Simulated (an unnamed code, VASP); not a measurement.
The cost of calculations on GaN

The system is a crystal of composition GaN. A relaxation of cell and atoms at the r²SCAN+rVV10 level (4 atoms, 8×8×8 k mesh) took 60 s in the unnamed code, on 2 threads of an Arm Neoverse V1.

Starting cell: 4 atoms, space group Cmcm, edges of 5.700, 5.700 and 2.890 Å, angles of 90°, 90° and 150.8°, 11.46 Å³ per atom. Relaxation of cell and atoms, run with the unnamed code. Settings: plane waves to 500 eV with PAW; an 8×8×8 k mesh; no spin polarisation. r²SCAN+rVV10 took 60 s on 2 threads of an Arm Neoverse V1. Result: relaxed volume 11.13 Å³/atom, gap 1.24 eV.

Starting cell: 4 atoms, space group Cmcm, edges of 5.114, 5.114 and 3.501 Å, angles of 90°, 90° and 141.3°, 14.31 Å³ per atom. Relaxation of cell and atoms, run with VASP 6.6.1. Settings: plane waves to 1330 eV with PAW (Ga_d, N_h); a 6×6×6 k mesh; no spin polarisation; PBE. Result: relaxed volume 12.56 Å³/atom, gap 0.65 eV.

The r²SCAN+rVV10 run was launched with:
    dft run input.yaml --threads 2 --pin off --max-ram 2211MiB --backend cpu --events-out ev --progress --plain --runs-dir out

Each time is the wall time of a single run on a shared host, where other jobs can slow it. The times of the unnamed code are those of a development build of December 2026. Gaps are read on the k mesh, which can miss the band edges. Results belong to these settings; their convergence is not shown here.
